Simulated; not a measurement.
# What PBE and PBE0 cost for C45H35F3OS6

C45H35F3OS6 has 90 atoms, and is taken here with a charge of −1 and with spin multiplicity 2. A run at the PBE0-D4/def2-TZVP level (1951 basis functions) needed 50 s, on one NVIDIA H100 GPU and 11 threads of an AMD EPYC 7R13 (Zen 3). Every run below took under a minute.

Neighbour distances include: C–S 1.75 to 1.76 Å, C–F 1.32 to 1.36 Å, C–O 1.36 to 1.41 Å, C–C 1.36 to 1.50 Å. Single points, computed with an electronic-structure code. Settings: def2-TZVP (1951 functions); unrestricted; no search from other starts; density fitting. Each run used one NVIDIA H100 GPU and 11 threads of an AMD EPYC 7R13 (Zen 3).
- LDA (started from an earlier run): 26 s; energy −4474.27103 hartree
- PBE-D4 (started from an earlier run): 30 s; energy −4497.25225 hartree
- PBE0-D4: 50 s; energy −4497.53742 hartree

No ratio to PBE-D4 is drawn for PBE0-D4, since the runs differ in settings.

The PBE0-D4 run was launched with `dft run in.yaml --threads 11 --pin off --events-out ev --progress --plain --max-ram 174080MiB --backend cuda --devices 0, --max-vram 75GiB`.

Each time is the wall time of a single run on a host shared with other jobs, which makes it rough. The program was a development build of December 2026, and later builds may differ in speed. Results belong to these settings; their convergence is not shown here.
